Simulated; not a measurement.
The cost of calculations on WB6

WB6 has 7 atoms, and is taken here with a charge of +1 and with spin multiplicity 2. A run at the CCSD(T)/def2-SVP level (116 basis functions) needed 43 s, on 4 threads of an Arm Neoverse V2, building on an earlier run. Every run below took under a minute.

Neighbour distances: W–B 1.99 to 2.86 Å, B–B 1.57 to 1.76 Å. Single points, computed with an electronic-structure code. Settings: unrestricted; no search from other starts; core potential.

Method     Basis                        Energy (hartree)  Correlation energy (hartree)  Wall time  Hardware                          Notes
PBE-D4     def2-TZVP (226 functions)    −215.54931        –                             5.5 s      4 threads, Arm Neoverse V2        started from an earlier run; also forces
r²SCAN-D4  def2-TZVP (226 functions)    −215.66587        –                             13 s       4 threads, Arm Neoverse V2        started from an earlier run
PBE0-D4    def2-TZVP (226 functions)    −215.50583        –                             8.0 s      4 threads, Arm Neoverse V2        started from an earlier run
ωB97M-V    def2-TZVP (226 functions)    −215.54812        –                             30 s       4 threads, Arm Neoverse V2        started from an earlier run
ωB97X-V    def2-TZVP (226 functions)    −215.61193        –                             48 s       4 threads, Arm Neoverse V2        started from an earlier run
B2PLYP     def2-mTZVPP (150 functions)  −215.33729        –                             7.5 s      4 threads, AMD EPYC 9R45 (Zen 5)  6 frozen orbitals; also forces
MP2        def2-TZVP (226 functions)    −214.89021        −0.91062                      6.0 s      4 threads, Arm Neoverse V2        6 frozen orbitals; started from an earlier run
RPA@PBE    def2-TZVP (226 functions)    −215.32708        −1.43345                      9.0 s      4 threads, Arm Neoverse V2        6 frozen orbitals; started from an earlier run
CCSD(T)    def2-SVP (116 functions)     −214.65283        −0.84483                      43 s       4 threads, Arm Neoverse V2        6 frozen orbitals; started from an earlier run

No ratio to PBE-D4/def2-TZVP is drawn for the higher levels, since the runs differ in hardware or settings. ⟨S²⟩ of the unrestricted determinant reaches 1.72, against 0.75 for a pure spin state. The T1 diagnostic reaches 0.067, so coupled cluster is less dependable here than usual.

The CCSD(T)/def2-SVP run was launched with:
    dft run in.yaml --threads 4 --pin off --events-out ev --progress --plain --max-ram 4787MiB

Each time is the wall time of a single run on a host shared with other jobs, which makes it rough. The times of the program are those of a development build of December 2026. The results hold for the settings shown, and need not be converged.
